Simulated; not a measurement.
# How long does r²SCAN take for C4H6Mg?

C4H6Mg has 11 atoms, and is taken here as neutral and with spin multiplicity 1. A run at the r²SCAN-D4/def2-SVP level (104 basis functions) took 1.6 s, on 2 threads of an Intel Xeon at 2.7 GHz. Every run below took under ten seconds.

Neighbour distances: Mg–C 2.07 to 2.68 Å, C–C 1.34 to 1.55 Å, Mg–H 1.64 Å, C–H 1.08 to 1.11 Å. Single points, run with an electronic-structure code. Each run used 2 threads of an Intel Xeon at 2.7 GHz.

| Method | Basis | Energy (hartree) | Wall time | Notes |
| --- | --- | --- | --- | --- |
| r²SCAN-D4 | def2-SVP (104 functions) | −355.69646 | 1.6 s | no search from other starts |
| HF | STO-3G (35 functions) | −350.10394 | 0.20 s |  |

No ratio is drawn from the two times, since the runs differ in settings.

The r²SCAN-D4/def2-SVP run was launched with `dft run input.yaml --threads 2 --pin off --max-ram 4350MiB --events-out events.jsonl --progress --plain --runs-dir runs`.

Times are wall-clock times, each measured once on a host shared with other jobs, which makes it rough. The times of the program are those of a development build of December 2026. Unless noted, its times include a search for a lower state from other starts. Results belong to these settings; their convergence is not shown here.
